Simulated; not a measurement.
What PBE and PBE0 cost for B9As8H24

B9As8H24 has 41 atoms, and is taken here as neutral and with spin multiplicity 2. A run at the PBE0-D4/def2-SVP level (502 basis functions) finished in 34 s, on one NVIDIA H100 GPU and 2 threads of an AMD EPYC 7R13 (Zen 3). Every run below took under a minute.

Neighbour distances: B–As 2.05 to 2.09 Å, As–H 1.51 to 1.52 Å, B–H 1.21 to 1.22 Å. Single points, run with an electronic-structure code. Settings: def2-SVP (502 functions); unrestricted; no search from other starts; density fitting. Each one ran with one NVIDIA H100 GPU and 2 threads of an AMD EPYC 7R13 (Zen 3).

Method        Energy (hartree)  Wall time  Notes
PBE-D4        −18119.82968      18 s       started from an earlier run
CAM-B3LYP-D4  −18123.63649      39 s       started from an earlier run
PBE0-D4       −18120.44261      34 s

No ratio to PBE-D4 is drawn for CAM-B3LYP-D4 or PBE0-D4, because of different settings or a start from an earlier run.

The PBE0-D4 run was launched with:
    dft run in.yaml --threads 2 --pin off --events-out ev --progress --plain --max-ram 22528MiB --backend cuda --devices 0, --max-vram 18GiB

Times are wall-clock times, each measured once on a shared host, where other jobs can slow it. Other jobs may have used the GPU too. The program was a development build of December 2026, and later builds may differ in speed. The results hold for the settings shown, and need not be converged.
